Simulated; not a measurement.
# Timings for In3Sb: PBE and r²SCAN

The system is a crystal of composition In3Sb. A run at the r²SCAN level (4 atoms, 6×6×6 k mesh) took 22 s, on 1 thread of an Arm Neoverse V2. Every run below took under five minutes.

Cell: 4 atoms, space group R3m, edges of 4.843 Å, angles of 90°, 28.40 Å³ per atom. Single points with forces and stress, computed with an electronic-structure code. Settings: a 6×6×6 k mesh; no spin polarisation. Each one ran with 1 thread of an Arm Neoverse V2.

| Method | Basis | Gap (eV) | Pressure (GPa) | Largest force (eV/Å) | Wall time | Notes |
| --- | --- | --- | --- | --- | --- | --- |
| PBE | PAW, 420 eV | none | 0.0 | 0.002 | 61 s | also bands on a path, DOS, Bader charges, populations and fields on a grid |
| r²SCAN | PAW, 500 eV | none | −1.1 | 0.078 | 22 s |  |

No ratio is drawn from the two times, since the runs differ in settings.

The r²SCAN run was launched with `dft run input.yaml --threads 1 --pin off --max-ram 2560MiB --backend cpu --events-out ev --progress --plain --runs-dir out`.

Times are wall-clock times, each measured once on a host shared with other jobs, which makes it rough. The program was a development build of December 2026, and later builds may differ in speed. The results hold for the settings shown, and need not be converged.
